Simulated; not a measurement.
# SiNH5SO2 at 9 levels of theory: results, times and hardware

SiNH5SO2 (SMILES NS.O[Si]O) has 10 atoms, and is taken here as neutral and with spin multiplicity 1. A run at the CCSD(T)/6-31G* level (93 basis functions) took 14 s, on 1 thread of an Intel Xeon at 2.7 GHz. Every run below took under a minute.

Neighbour distances include: N–S 1.72 Å, Si–O 1.64 to 1.66 Å, S–H 1.34 Å, O–H 0.96 Å. No bond of normal length joins NH3S and SiH2O2, which come within 2.99 Å. Single points, computed with an electronic-structure code. Settings: 6-31G* (93 functions). Each one ran with 1 thread of an Intel Xeon at 2.7 GHz.

| Method | Energy (hartree) | Correlation energy (hartree) | Wall time | Notes |
| --- | --- | --- | --- | --- |
| PBE | −895.31535 | – | 3.3 s |  |
| revPBE-D4 | −895.68207 | – | 3.3 s |  |
| HF | −893.52496 | – | 2.2 s |  |
| B3LYP-D4 | −895.91291 | – | 3.3 s |  |
| PBE0-D4 | −895.38342 | – | 4.8 s |  |
| ωB97M-V | −895.76052 | – | 17 s |  |
| B2PLYP | −895.39895 | – | 5.7 s | 13 frozen orbitals |
| RPA@PBE | −894.61504 | −1.13868 | 5.1 s | 13 frozen orbitals |
| CCSD(T) | −894.31400 | −0.78904 | 14 s | 13 frozen orbitals |

At the same numerical settings on the same kind of machine, ωB97M-V took about 5.1 times as long as PBE, B2PLYP about 1.7 times and RPA@PBE about 1.5 times. No ratio to PBE is drawn for CCSD(T), since the runs differ in settings.

The CCSD(T) run was launched with `dft run input.yaml --threads 1 --pin off --max-ram 2610MiB --events-out events.jsonl --progress --plain --runs-dir runs`.

Times are wall-clock times, each measured once on a shared host, where other jobs can slow it. The times of the program are those of a development build of December 2026. Unless noted, its times include a search for a lower state from other starts. Results belong to these settings; their convergence is not shown here.
